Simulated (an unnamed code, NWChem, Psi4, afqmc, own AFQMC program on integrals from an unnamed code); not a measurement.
# The cost of calculations on BHO2

BHO2 (SMILES O=BO) has 4 atoms, and is taken here as neutral and with spin multiplicity 1.

Neighbour distances: B–O 1.21 to 1.32 Å, O–H 0.96 Å. Single points, run with the unnamed code.

| Method | Basis | Energy (hartree) | Correlation energy (hartree) | HOMO–LUMO gap (eV) | Wall time | Hardware | Notes |
| --- | --- | --- | --- | --- | --- | --- | --- |
| PBE | def2-TZVPP (107 functions) | −175.86733 | – | 6.46 | 3.9 s | 1 thread, Arm Neoverse V1 |  |
| SVWN5 | def2-TZVPP (107 functions) | −174.72071 | – | 6.58 | 2.8 s | 1 thread, Arm Neoverse V1 |  |
| r²SCAN | def2-TZVPP (107 functions) | −175.97217 | – | 7.45 | 6.0 s | 1 thread, Arm Neoverse V1 |  |
| HF | def2-TZVPP (107 functions) | −175.16093 | – | 15.40 | 2.2 s | 1 thread, Arm Neoverse V1 |  |
| B3LYP | def2-TZVPP (107 functions) | −176.06930 | – | 8.24 | 4.2 s | 1 thread, Arm Neoverse V1 |  |
| PBE0 | def2-TZVPP (107 functions) | −175.86524 | – | 8.91 | 4.2 s | 1 thread, Arm Neoverse V1 |  |
| ωB97M-V | def2-TZVPP (107 functions) | −176.01485 | – | 12.75 | 25 s | 1 thread, Arm Neoverse V1 |  |
| PBE-QIDH | def2-TZVPP (107 functions) | −175.84059 | – | – | 6.0 s | 1 thread, Arm Neoverse V1 | 3 frozen orbitals |
| MP2 | def2-TZVPP (107 functions) | −175.71869 | −0.55776 | – | 2.5 s | 1 thread, Arm Neoverse V1 | 3 frozen orbitals |
| RPA@PBE | def2-TZVPP (107 functions) | −175.97126 | −0.84256 | – | 7.2 s | 1 thread, Arm Neoverse V1 | 3 frozen orbitals |
| CCSD(T) | def2-TZVPP (107 functions) | −175.74139 | −0.58046 | – | 20 s | 1 thread, Arm Neoverse V1 | 3 frozen orbitals |
| CCSD(T) | aug-pcseg-2 (161 functions) | −175.73097 | −0.57698 | – | 6.8 min | 1 thread, AMD EPYC 7571 | 3 frozen orbitals; also forces |
| CCSDT | STO-3G (16 functions) | −172.87872 | −0.17661 | – | 0.26 s | 1 thread, Arm Neoverse V1 | 3 frozen orbitals |
| CCSDT(Q) | STO-3G (16 functions) | −172.87824 | −0.17613 | – | 0.30 s | 1 thread, Arm Neoverse V1 | 3 frozen orbitals |
| CCSDTQ | STO-3G (16 functions) | −172.87822 | −0.17611 | – | 6.0 s | 1 thread, Arm Neoverse V1 | 3 frozen orbitals |
| full CI | STO-3G (16 functions) | −172.87818 | – | – | 8.4 s | 1 thread, Arm Neoverse V1 | 3 frozen orbitals |

With matching settings and hardware, PBE-QIDH/def2-TZVPP took about 1.5 times as long as PBE/def2-TZVPP, MP2/def2-TZVPP about 0.64 times and RPA@PBE/def2-TZVPP about 1.8 times. A ratio under one can come from fewer iterations or a quieter host. No ratio to PBE/def2-TZVPP is drawn for some of the others, since the runs differ in hardware or settings. MP2/def2-TZVPP gives 96 % of the correlation energy of CCSD(T)/def2-TZVPP.

Neighbour distances: B–O 1.21 to 1.32 Å, O–H 0.96 Å. Single point, computed with afqmc (an in-house AFQMC program). Settings: def2-TZVP (99 functions); 16 correlated electrons; integrals made beforehand; AFQMC/HF (phaseless, with the HF trial state; statistical error 1.20 millihartree) on one NVIDIA H100 GPU and 2 threads of an AMD EPYC 7R13 (Zen 3). Result: energy −175.74506 hartree.

Neighbour distances: B–O 1.21 to 1.32 Å, O–H 0.96 Å. Single points, computed with Psi4 1.11. Settings: def2-TZVPP (107 functions).

| Method | Energy (hartree) | Correlation energy (hartree) | HOMO–LUMO gap (eV) | Dipole (D) | Hardware | Notes |
| --- | --- | --- | --- | --- | --- | --- |
| PBE | −175.86733 | – | 6.46 | 3.73 | 1 thread, AMD EPYC 9B45 (Zen 5) | also forces |
| r²SCAN | −175.97217 | – | 7.45 | 3.84 | 1 thread, AMD EPYC 9B45 (Zen 5) |  |
| HF | −175.16093 | – | 15.40 | 4.22 | 1 thread, AMD EPYC 7R43 (Zen 3) | also forces |
| HSE06 | −175.88235 | – | 8.13 | 3.86 | 1 thread, Intel Xeon Platinum 8175M (Skylake) |  |
| DSD-PBEP86 | −175.79305 | – | – | – | 1 thread, Intel Xeon Platinum 8175M (Skylake) | 3 frozen orbitals |
| MP2 | −175.71869 | −0.55776 | – | – | 1 thread, AMD EPYC 7R43 (Zen 3) | 3 frozen orbitals |
| MP3 | −175.71313 | −0.55220 | – | – | 1 thread, Intel Xeon Platinum 8175M (Skylake) | 3 frozen orbitals |
| CCSD(T) | −175.74139 | −0.58046 | – | – | 1 thread, Intel Xeon Platinum 8259CL (Cascade Lake) | 3 frozen orbitals |

MP2 gives 96 % of the correlation energy of CCSD(T).

The geometry is the same as just above. Single points, run with NWChem 7.3.0. Settings: def2-TZVPP (107 functions).

| Method | Energy (hartree) | Correlation energy (hartree) | HOMO–LUMO gap (eV) | Dipole (D) | Hardware | Notes |
| --- | --- | --- | --- | --- | --- | --- |
| PBE | −175.86733 | – | 6.46 | 3.73 | 1 thread, Intel Xeon Platinum 8488C (Sapphire Rapids) | also forces |
| TPSS | −176.07948 | – | 6.73 | 3.75 | 1 thread, Intel Xeon Platinum 8488C (Sapphire Rapids) | also forces |
| HF | −175.16093 | – | – | – | 1 thread, Intel Xeon Platinum 8488C (Sapphire Rapids) | also forces |
| B3LYP | −176.06930 | – | 8.24 | 3.85 | 1 thread, AMD EPYC 7R43 (Zen 3) | also forces |
| B2PLYP | −175.94949 | – | – | – | 1 thread, AMD EPYC 7R43 (Zen 3) | 3 frozen orbitals |
| MP2 | −175.71869 | −0.55776 | – | – | 1 thread, Intel Xeon Platinum 8488C (Sapphire Rapids) | 3 frozen orbitals; also forces |
| CCSD(T) | −175.74139 | −0.58046 | – | – | 1 thread, Intel Xeon Platinum 8488C (Sapphire Rapids) | 3 frozen orbitals |

MP2 gives 96 % of the correlation energy of CCSD(T).

The AFQMC/HF/def2-TZVP run was launched with `afqmc ham --method phaseless --trial hf --walkers 4000 --populations 20 --least-time 40 --time-step 0.005 --steps-per-block 20 --equilibration-blocks 112 --max-blocks 4000 --target-error 0.0012000000000000001 --factor-cut 1e-05 --seed 5480 --taylor-order 6`.

Each time is the wall time of a single run on a host shared with other jobs, which makes it rough. The unnamed code was a development build of December 2026, and later builds may differ in speed. Unless noted, its times include a search for a lower state from other starts. The results hold for the settings shown, and need not be converged.
